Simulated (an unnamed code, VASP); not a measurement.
# The cost of calculations on Hg6S6

The system is a slab of composition Hg6S6. A run at the r²SCAN level (12 atoms, 9×9×1 k mesh) finished in 78 s in the unnamed code, on 1 thread of an Intel Xeon Platinum 8581C (Emerald Rapids).

Cell: 12 atoms, edges of 4.142, 5.858 and 30.356 Å, angles of 90°. Single point with forces and stress, run with VASP 6.6.1. Settings: plane waves to 400 eV with PAW (Hg, S); a 14×10×1 k mesh; no spin polarisation; PBEsol. Result: gap 0.24 eV, largest force 1.320 eV/Å.

The forces show that the atoms are well away from equilibrium.

Another structure of this composition: 12 atoms, edges of 4.192, 4.192 and 32.969 Å, angles of 90°, 90° and 120°. Single point with forces, stress and fields on a grid, computed with the unnamed code. Settings: plane waves to 500 eV with PAW; a 9×9×1 k mesh; no spin polarisation. r²SCAN took 78 s on 1 thread of an Intel Xeon Platinum 8581C (Emerald Rapids). Result: no gap, largest force 0.777 eV/Å.

The forces show that the atoms are well away from equilibrium.

The r²SCAN run was launched with `dft run input.yaml --threads 1 --pin off --max-ram 3072MiB --backend cpu --events-out ev --progress --plain --runs-dir out`.

Times are wall-clock times, each measured once on a shared host, where other jobs can slow it. The unnamed code was a development build of December 2026, and later builds may differ in speed. Gaps lie between the cell's highest filled and lowest empty level on the k mesh. The results hold for the settings shown, and need not be converged.
